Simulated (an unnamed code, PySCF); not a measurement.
# The cost of calculations on C3H5NO2

C3H5NO2 (SMILES [H]N=CCOC=O) has 11 atoms, and is taken here as neutral and with spin multiplicity 1. An NMR calculation at the PBE0/pcSseg-1 level (127 basis functions) took 8.3 s in PySCF, on 1 thread of an Intel Xeon 6975P-C (Granite Rapids).

Neighbour distances include: C–O 1.19 to 1.43 Å, C–N 1.25 Å, C–C 1.50 Å, N–H 1.02 Å. NMR calculations, run with PySCF 2.14.0 (with in-house routines). Settings: density fitting. Each run used 1 thread of an Intel Xeon 6975P-C (Granite Rapids).
- KT3 (aug-cc-pVDZ, 183 functions): 20 s; mean C shielding 71.3 ppm, mean H shielding 24.33 ppm, HOMO–LUMO gap 4.85 eV
- PBE0 (pcSseg-1, 127 functions; also field gradients): 8.3 s; mean C shielding 49.8 ppm, mean H shielding 24.10 ppm, HOMO–LUMO gap 7.34 eV

No cost ratio is given, since the runs differ in settings.

Another geometry was used too. Neighbour distances include: C–O 1.19 to 1.43 Å, C–N 1.25 Å, C–C 1.51 Å, N–H 1.02 Å. Single point, run with the unnamed code. Settings: def2-SVP (109 functions); no search from other starts; r²SCAN-D4. Result: energy −322.08030 hartree.

The r²SCAN-D4/def2-SVP run was launched with `dft run input.yaml --threads 2 --pin off --max-ram 4350MiB --events-out events.jsonl --progress --plain --runs-dir runs`.

Times are wall-clock times, each measured once on a host shared with other jobs, which makes it rough. The unnamed code was a development build of December 2026. The results hold for the settings shown, and need not be converged.
